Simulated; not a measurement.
# CH3AlN at 6 levels of theory: results, times and hardware

CH3AlN (SMILES N=[CH][AlH]) has 6 atoms, and is taken here as neutral and with spin multiplicity 2. A run at the CCSD(T)/def2-TZVPP level (146 basis functions) took 34 s, on 2 threads of an Arm Neoverse V2.

Neighbour distances include: Al–C 2.01 Å, C–N 1.27 Å, Al–H 1.61 Å, N–H 1.02 Å. Single points, run with an electronic-structure code. Settings: def2-TZVPP (146 functions); unrestricted. Hardware for each run: 2 threads of an Arm Neoverse V2.
- PBE-D4: 2.1 s; energy −336.79517 hartree
- r²SCAN-D4: 4.4 s; energy −336.96184 hartree
- B3LYP-D4: 2.4 s; energy −337.07862 hartree
- PBE0-D4: 2.4 s; energy −336.81924 hartree
- ωB97M-V: 8.5 s; energy −336.98477 hartree
- CCSD(T) (7 frozen orbitals): 34 s; energy −336.41249 hartree, correlation energy −0.46145 hartree

No ratio to PBE-D4 is drawn for the higher levels, because of different settings or searches for a lower state.

The CCSD(T) run was launched with `dft run in.yaml --threads 2 --pin off --events-out ev --progress --plain --max-ram 4352MiB`.

Each time is the wall time of a single run on a host shared with other jobs, which makes it rough. The times of the program are those of a development build of December 2026. Unless noted, its times include a search for a lower state from other starts. The results hold for the settings shown, and need not be converged.
